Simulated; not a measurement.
# ZrBrCl3 at 4 levels of theory: results, times and hardware

ZrBrCl3 has 5 atoms, and is taken here with a charge of +1 and with spin multiplicity 2. A run at the CCSD(T)/def2-SVP level (117 basis functions) took 60 s, on 4 threads of an Arm Neoverse V1, building on an earlier run. Every run below took under five minutes.

Neighbour distances: Zr–Br 2.47 Å, Zr–Cl 2.32 Å. Single points, run with an electronic-structure code. Settings: unrestricted; no search from other starts; core potential; started from an earlier run. Each run used 4 threads of an Arm Neoverse V1.

| Method | Basis | Energy (hartree) | Correlation energy (hartree) | Wall time | Notes |
| --- | --- | --- | --- | --- | --- |
| PBE-D4 | def2-TZVP (199 functions) | −4000.86462 | – | 16 s |  |
| r²SCAN-D4 | def2-TZVP (199 functions) | −4001.70767 | – | 43 s |  |
| PBE0-D4 | def2-TZVP (199 functions) | −4001.01399 | – | 26 s |  |
| CCSD(T) | def2-SVP (117 functions) | −3997.54195 | −0.91143 | 60 s | 24 frozen orbitals |

No ratio to PBE-D4/def2-TZVP is drawn for r²SCAN-D4/def2-TZVP, PBE0-D4/def2-TZVP or CCSD(T)/def2-SVP, because of different settings or a start from an earlier run.

The CCSD(T)/def2-SVP run was launched with `dft run in.yaml --threads 4 --pin off --events-out ev --progress --plain --max-ram 3916MiB`.

Times are wall-clock times, each measured once on a shared host, where other jobs can slow it. The program was a development build of December 2026, and later builds may differ in speed. Results belong to these settings; their convergence is not shown here.
